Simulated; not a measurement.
# The cost of calculations on PbSnO3

The system is a crystal of composition PbSnO3. A run at the r²SCAN level (5 atoms, 8×8×8 k mesh) took 4.6 s, on 1 thread of an Intel Xeon 6975P-C (Granite Rapids).

Cell: 5 atoms, space group Pm-3m, edges of 4.123 Å, angles of 90°, 14.02 Å³ per atom. Single points with forces and stress, computed with an electronic-structure code. Settings: an 8×8×8 k mesh; no spin polarisation. Hardware for each run: 1 thread of an Intel Xeon 6975P-C (Granite Rapids).

| Method | Basis | Gap (eV) | Pressure (GPa) | Wall time | Notes |
| --- | --- | --- | --- | --- | --- |
| PBE | PAW, 420 eV | 1.04 | 0.0 | 32 s | also bands on a path, DOS, Bader charges and populations |
| r²SCAN | PAW, 500 eV | 1.75 | −5.5 | 4.6 s |  |

No cost ratio is given, since the runs differ in settings.

The r²SCAN run was launched with `dft run input.yaml --threads 1 --pin off --max-ram 2560MiB --backend cpu --events-out ev --progress --plain --runs-dir out`.

Each time is the wall time of a single run on a shared host, where other jobs can slow it. The times of the program are those of a development build of December 2026. Gaps are read on the k mesh, which can miss the band edges. Results belong to these settings; their convergence is not shown here.
